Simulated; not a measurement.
# Timings for Na31WF32: PBEsol and HSE06

The system is a supercell of composition Na31WF32 with a charge of −1 per cell. A run at the HSE06 level (64 atoms, 1×1×1 shifted k mesh) took 12 s, on one NVIDIA GB200 GPU and 8 threads of an Arm Neoverse V2. Every run below took under a minute.

Cell: 64 atoms, edges of 9.260 Å, angles of 90°, 12.41 Å³ per atom. Single point with forces, populations and analysis of states, run with an electronic-structure code. Settings: plane waves to 420 eV with PAW; a 1×1×1 shifted k mesh; no spin polarisation; symmetry off. HSE06 took 12 s on one NVIDIA GB200 GPU and 8 threads of an Arm Neoverse V2. Result: gap 1.32 eV, largest force 0.372 eV/Å.

Starting cell: 64 atoms, edges of 9.260 Å, angles of 90°, 12.41 Å³ per atom. Its atoms' positions may differ from those above. Relaxation of the atoms, run with an electronic-structure code. Further output: populations. Settings: plane waves to 420 eV with PAW; a 1×1×1 shifted k mesh; no spin polarisation; symmetry off. PBEsol took 8.4 s on one NVIDIA GB200 GPU and 8 threads of an Arm Neoverse V2. Result: gap 0.09 eV.

The HSE06 run was launched with `dft run in.yaml --threads 8 --pin off --max-ram 118750MiB --runs-dir r --events-out ev --progress --plain --backend cuda --devices 0, --max-vram 170GiB`.

Each time is the wall time of a single run on a host shared with other jobs, which makes it rough. Other jobs may have used the GPU too. The times of the program are those of a development build of December 2026. Gaps lie between the cell's highest filled and lowest empty level on the k mesh. The results hold for the settings shown, and need not be converged.
